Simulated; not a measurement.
# The cost of calculations on CH4Ge2Si

CH4Ge2Si (SMILES [CH2]1[SiH]2[GeH]=[Ge]12) has 8 atoms, and is taken here as neutral and with spin multiplicity 1. A run at the CCSD(T)/def2-SVP level (116 basis functions) took 17 s, on 2 threads of an Intel Xeon Platinum 8259CL (Cascade Lake). Every run below took under a minute.

Neighbour distances include: Ge–Ge 2.42 Å, Ge–Si 2.27 to 2.71 Å, Ge–C 2.08 Å, Si–C 1.85 Å. Single points, run with an electronic-structure code. Each one ran with 2 threads of an Intel Xeon Platinum 8259CL (Cascade Lake).
- MP2 (def2-TZVPP, 225 functions; 24 frozen orbitals): 11 s; energy −4480.60544 hartree, correlation energy −0.78128 hartree
- CCSD(T) (def2-SVP, 116 functions; 24 frozen orbitals): 17 s; energy −4479.88036 hartree, correlation energy −0.73065 hartree

No cost ratio is given, since the runs differ in settings.

Another geometry was used too. Neighbour distances include: Ge–Ge 2.60 Å, Ge–Si 2.34 to 2.68 Å, Ge–C 2.07 Å, Si–C 1.87 Å. Single point, run with an electronic-structure code. Settings: def2-SVP (116 functions); no search from other starts. r²SCAN-D4 took 2.7 s on 2 threads of an Intel Xeon Platinum 8259CL (Cascade Lake). Result: energy −4483.27200 hartree, HOMO–LUMO gap 2.48 eV.

The CCSD(T)/def2-SVP run was launched with `dft run input.yaml --threads 2 --pin off --max-ram 4350MiB --events-out events.jsonl --progress --plain --runs-dir runs`.

Times are wall-clock times, each measured once on a shared host, where other jobs can slow it. The program was a development build of December 2026, and later builds may differ in speed. Unless noted, its times include a search for a lower state from other starts. Results belong to these settings; their convergence is not shown here.
